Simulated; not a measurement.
# The cost of calculations on C6H6B2

C6H6B2 (SMILES BC1=CC=CB1C#C) has 14 atoms, and is taken here as neutral and with spin multiplicity 1. A run at the CCSD(T)/def2-SVP level (142 basis functions) finished in 18 s, on 2 threads of an Intel Xeon 6975P-C (Granite Rapids).

Neighbour distances: C–C 1.22 to 1.49 Å, B–C 1.51 to 1.59 Å, C–H 1.08 to 1.10 Å, B–H 1.21 Å. Single points, run with an electronic-structure code. Each run used 2 threads of an Intel Xeon 6975P-C (Granite Rapids).

| Method | Basis | Energy (hartree) | Correlation energy (hartree) | Wall time | Notes |
| --- | --- | --- | --- | --- | --- |
| MP2 | def2-TZVPP (332 functions) | −281.16337 | −1.09914 | 15 s | 8 frozen orbitals |
| CCSD(T) | def2-SVP (142 functions) | −280.77039 | −1.01257 | 18 s | 8 frozen orbitals |

No ratio is drawn from the two times, since the runs differ in settings.

Another geometry was used too. Neighbour distances: C–C 1.21 to 1.47 Å, B–C 1.49 to 1.60 Å, C–H 1.05 to 1.08 Å, B–H 1.17 Å. Single point, run with an electronic-structure code. Settings: def2-SVP (142 functions); no search from other starts. r²SCAN-D4 took 1.7 s on 2 threads of an Intel Xeon 6975P-C (Granite Rapids). Result: energy −281.43242 hartree, HOMO–LUMO gap 2.03 eV.

The CCSD(T)/def2-SVP run was launched with `dft run input.yaml --threads 2 --pin off --max-ram 5220MiB --events-out events.jsonl --progress --plain --runs-dir runs`.

Each time is the wall time of a single run on a shared host, where other jobs can slow it. The times of the program are those of a development build of December 2026. Unless noted, its times include a search for a lower state from other starts. The results hold for the settings shown, and need not be converged.
